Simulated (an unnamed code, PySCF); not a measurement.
# C4H6Se: results and run times by method

C4H6Se (SMILES C#CCC[SeH]) has 11 atoms, and is taken here as neutral and with spin multiplicity 1.

Neighbour distances: C–Se 1.99 Å, C–C 1.20 to 1.52 Å, Se–H 1.44 Å, C–H 1.05 to 1.10 Å. Single points, computed with the unnamed code. Hardware for each run: 2 threads of an Intel Xeon at 2.7 GHz.
- r²SCAN-D4 (def2-SVP, 118 functions; no search from other starts): 2.4 s; energy −2556.99619 hartree
- HF (STO-3G, 44 functions): 0.43 s; energy −2526.57292 hartree

No cost ratio is given, since the runs differ in settings.

Another geometry was used too. Neighbour distances: C–Se 1.98 Å, C–C 1.20 to 1.53 Å, Se–H 1.44 Å, C–H 1.05 to 1.10 Å. NMR calculation with fields on a grid, computed with PySCF 2.14.0 (with in-house routines). Settings: pcSseg-1 (139 functions); density fitting; PBE0. Result: mean C shielding 131.4 ppm, mean H shielding 29.19 ppm, HOMO–LUMO gap 6.79 eV.

The r²SCAN-D4/def2-SVP run was launched with `dft run input.yaml --threads 2 --pin off --max-ram 4350MiB --events-out events.jsonl --progress --plain --runs-dir runs`.

Times are wall-clock times, each measured once on a shared host, where other jobs can slow it. The times of the unnamed code are those of a development build of December 2026. Unless noted, its times include a search for a lower state from other starts. The results hold for the settings shown, and need not be converged.
